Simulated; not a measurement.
# AsTe3: results and run times by method

AsTe3 has 4 atoms, and is taken here with a charge of +1 and with spin multiplicity 1. A run at the CCSD(T)/def2-SVP level (110 basis functions) finished in 24 s, on 4 threads of an Intel Xeon Platinum 8259CL (Cascade Lake), building on an earlier run. Every run below took under a minute.

Neighbour distances: Te–Te 2.73 Å, As–Te 2.51 to 2.72 Å. Single points, computed with an electronic-structure code. Settings: no search from other starts; core potential. Each run used 4 threads of an Intel Xeon Platinum 8259CL (Cascade Lake).
- PBE-D4 (def2-TZVP, 198 functions; started from an earlier run): 2.3 s; energy −3039.43056 hartree, HOMO–LUMO gap 0.04 eV
- r²SCAN-D4 (def2-TZVP, 198 functions; started from an earlier run): 4.5 s; energy −3040.06047 hartree, HOMO–LUMO gap 0.11 eV
- PBE0-D4 (def2-TZVP, 198 functions): 4.3 s; energy −3039.51585 hartree, HOMO–LUMO gap 1.37 eV
- CCSD(T) (def2-SVP, 110 functions; 21 frozen orbitals; started from an earlier run): 24 s; energy −3035.31014 hartree, correlation energy −0.65279 hartree

No ratio to PBE-D4/def2-TZVP is drawn for r²SCAN-D4/def2-TZVP, PBE0-D4/def2-TZVP or CCSD(T)/def2-SVP, because of different settings or a start from an earlier run. The T1 diagnostic reaches 0.062, so coupled cluster is less dependable here than usual.

The CCSD(T)/def2-SVP run was launched with `dft run in.yaml --threads 4 --pin off --events-out ev --progress --plain --max-ram 4787MiB`.

Each time is the wall time of a single run on a shared host, where other jobs can slow it. The times of the program are those of a development build of December 2026. Results belong to these settings; their convergence is not shown here.
